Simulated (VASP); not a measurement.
ThCo2Ge2 at 2 levels of theory: results, times and hardware

The system is a crystal of composition ThCo2Ge2. A run at the r²SCAN level (5 atoms, 7×7×7 k mesh) needed 30 min in VASP, with 1 MPI rank on an Intel Xeon Platinum 8481C (Sapphire Rapids).

Cell: 5 atoms, space group I4/mmm, edges of 4.130, 4.130 and 5.706 Å, angles of 68.8°, 68.8° and 90°, 16.72 Å³ per atom. Single point with forces, stress and fields on a grid, run with VASP 6.6.1. Settings: plane waves to 600 eV with PAW (Co, Ge_d, Th); a 7×7×7 k mesh; no spin polarisation. PBE took 2.8 min with 1 MPI rank on an Intel Xeon. Result: no gap, pressure −0.6 GPa, largest force 1.138 eV/Å.

The forces show that the atoms are well away from equilibrium.

Another cell: 5 atoms, space group I4/mmm, edges of 4.167, 4.167 and 5.681 Å, angles of 68.5°, 68.5° and 90°, 16.87 Å³ per atom. Single point with forces and stress, run with VASP 6.6.1. Settings: plane waves to 800 eV with PAW (Co, Ge_d, Th); a 7×7×7 k mesh; no spin polarisation. r²SCAN took 30 min with 1 MPI rank on an Intel Xeon Platinum 8481C (Sapphire Rapids). Result: no gap, pressure −4.6 GPa, largest force 1.366 eV/Å.

The forces show that the atoms are well away from equilibrium. The time of r²SCAN includes a first step with PBE, which took 8.2 min. A busy host probably lengthened the run of r²SCAN.

Each step of the r²SCAN run was launched with:
    mpirun -np 1 vasp_std > vasp.out

Each time is the wall time of a single run on a host shared with other jobs, which makes it rough. Results belong to these settings; their convergence is not shown here.
